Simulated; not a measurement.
# How long does CCSD(T) take for CH3FK?

CH3FK (SMILES CF.[K+]) has 6 atoms, and is taken here with a charge of +1 and with spin multiplicity 1. A run at the CCSD(T)/def2-TZVPPD level (164 basis functions) needed 22 s, on 2 threads of an Arm Neoverse V2. Every run below took under a minute.

Neighbour distances: C–F 1.41 Å, C–H 1.09 Å. No bond of normal length joins K and CH3F, which come within 3.80 Å. Single points, computed with an electronic-structure code. Settings: def2-TZVPPD (164 functions). Hardware for each run: 2 threads of an Arm Neoverse V2.

| Method | Energy (hartree) | Correlation energy (hartree) | HOMO–LUMO gap (eV) | Wall time | Notes |
| --- | --- | --- | --- | --- | --- |
| PBE-D4 | −739.19204 | – | – | 1.3 s |  |
| r²SCAN-D4 | −739.46120 | – | – | 2.7 s |  |
| B3LYP-D4 | −739.58640 | – | – | 2.1 s |  |
| PBE0-D4 | −739.24882 | – | 7.90 | 1.7 s |  |
| ωB97M-V | −739.48648 | – | – | 7.0 s |  |
| CCSD(T) | −738.75114 | −0.62916 | – | 22 s | 7 frozen orbitals |

With matching settings and hardware, r²SCAN-D4 took about 2.0 times as long as PBE-D4, ωB97M-V about 5.4 times and CCSD(T) about 17 times.

The CCSD(T) run was launched with `dft run in.yaml --threads 2 --pin off --events-out ev --progress --plain --max-ram 5222MiB`.

Times are wall-clock times, each measured once on a shared host, where other jobs can slow it. The times of the program are those of a development build of December 2026. Unless noted, its times include a search for a lower state from other starts. Results belong to these settings; their convergence is not shown here.
